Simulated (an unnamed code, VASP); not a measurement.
# Timings for RhGe3N3: r²SCAN

The system is a crystal of composition RhGe3N3. A relaxation of cell and atoms at the r²SCAN+rVV10 level (7 atoms, 6×6×6 k mesh) needed 66 s in the unnamed code, on 4 threads of an Arm Neoverse V2.

Starting cell: 7 atoms, space group R3m, edges of 4.468 Å, angles of 95.7°, 12.54 Å³ per atom. Relaxation of cell and atoms, computed with the unnamed code. Further output: fields on a grid. Settings: plane waves to 500 eV with PAW; a 6×6×6 k mesh; no spin polarisation. r²SCAN+rVV10 took 66 s on 4 threads of an Arm Neoverse V2. Result: relaxed volume 12.64 Å³/atom, no gap.

The cell is the same as at the start above. Single point with forces and stress, computed with VASP 6.6.1. Settings: plane waves to 600 eV with PAW (Ge_d, N, Rh_pv); a 6×6×6 k mesh; no spin polarisation; PBEsol, with 1 MPI rank on an Intel Xeon. Result: no gap, pressure 0.0 GPa, largest force 0.015 eV/Å.

The r²SCAN+rVV10 run was launched with `dft run input.yaml --threads 4 --pin off --max-ram 4608MiB --backend cpu --events-out ev --progress --plain --runs-dir out`.

Each time is the wall time of a single run on a host shared with other jobs, which makes it rough. The unnamed code was a development build of December 2026, and later builds may differ in speed. The results hold for the settings shown, and need not be converged.
